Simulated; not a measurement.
# What B97M-V and r²SCANh cost for CH5InO2

CH5InO2 has 9 atoms, and is taken here with a charge of −1 and with spin multiplicity 2. A run at the r²SCANh-D3(BJ)-ATM/def2-SVPD level (138 basis functions) took 11 s, on 4 threads of an Arm Neoverse V2. Every run below took under five minutes.

Neighbour distances include: In–O 1.97 to 1.98 Å, C–O 1.40 Å, In–H 1.69 Å, O–H 0.96 Å. Single point with forces, computed with an electronic-structure code. Settings: ANO-RCC-VTZP (228 functions); unrestricted. B97M-V took 80 s on 4 threads of an Arm Neoverse V2. Result: energy −6071.58141 hartree.

Another geometry was used too. Neighbour distances include: In–O 2.21 to 2.22 Å, C–O 1.57 Å, In–H 1.89 Å, O–H 1.08 Å. The geometry need not be a minimum. Single point with forces, run with an electronic-structure code. Settings: def2-SVPD (138 functions); unrestricted; density fitting; core potential. r²SCANh-D3(BJ)-ATM took 11 s on 4 threads of an Arm Neoverse V2. Result: energy −381.45768 hartree.

The r²SCANh-D3(BJ)-ATM/def2-SVPD run was launched with `dft run in.yaml --threads 4 --pin off --events-out ev --progress --plain --max-ram 10444MiB`.

Each time is the wall time of a single run on a shared host, where other jobs can slow it. The times of the program are those of a development build of December 2026. Unless noted, its times include a search for a lower state from other starts. Results belong to these settings; their convergence is not shown here.
